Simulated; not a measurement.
Timings for AlBSiNH6: HF and r²SCAN

AlBSiNH6 (SMILES BN[SiH2][AlH+]) has 10 atoms, and is taken here with a charge of +1 and with spin multiplicity 1. A run at the r²SCAN-D4/def2-SVP level (94 basis functions) took 0.82 s, on 2 threads of an Intel Xeon 6975P-C (Granite Rapids). Every run below took under ten seconds.

Neighbour distances include: Al–Si 2.43 Å, Si–N 1.81 Å, B–N 1.37 Å, Si–H 1.48 Å. Single points, computed with an electronic-structure code. Each run used 2 threads of an Intel Xeon 6975P-C (Granite Rapids).

Method     Basis                    Energy (hartree)  HOMO–LUMO gap (eV)  Wall time  Notes
r²SCAN-D4  def2-SVP (94 functions)  −614.55440        4.46                0.82 s     no search from other starts
HF         STO-3G (34 functions)    −606.12737        –                   0.10 s

No cost ratio is given, since the runs differ in settings.

The r²SCAN-D4/def2-SVP run was launched with:
    dft run input.yaml --threads 2 --pin off --max-ram 4350MiB --events-out events.jsonl --progress --plain --runs-dir runs

Each time is the wall time of a single run on a host shared with other jobs, which makes it rough. The times of the program are those of a development build of December 2026. Unless noted, its times include a search for a lower state from other starts. Results belong to these settings; their convergence is not shown here.
